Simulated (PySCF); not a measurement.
# What CAM-B3LYP and PBE0 cost for C7H10O

C7H10O (SMILES CCCc1ccoc1) has 18 atoms, and is taken here as neutral and with spin multiplicity 1. An NMR calculation at the PBE0/pcSseg-1 level (186 basis functions) needed 32 s in PySCF, on 1 thread of an Intel Xeon Platinum 8488C (Sapphire Rapids).

Neighbour distances: C–O 1.35 Å, C–C 1.36 to 1.53 Å, C–H 1.09 to 1.10 Å. TDDFT calculation with polarisability, computed with PySCF 2.14.0 (with in-house routines). Settings: def2-SVPD (243 functions); density fitting; continuum solvent, tetrahydrofuran. CAM-B3LYP (6 singlets) took 57 s on 1 thread of an Intel Xeon Platinum 8488C (Sapphire Rapids). Result: lowest singlet excitation 6.09 eV, HOMO–LUMO gap 9.16 eV.

The geometry is the same as above. NMR calculation, run with PySCF 2.14.0 (with in-house routines). Settings: pcSseg-1 (186 functions); density fitting; continuum solvent, tetrahydrofuran. PBE0 took 32 s on 1 thread of an Intel Xeon Platinum 8488C (Sapphire Rapids). Result: mean C shielding 97.9 ppm, mean H shielding 28.06 ppm, HOMO–LUMO gap 6.94 eV.

Times are wall-clock times, each measured once on a host shared with other jobs, which makes it rough. Results belong to these settings; their convergence is not shown here.
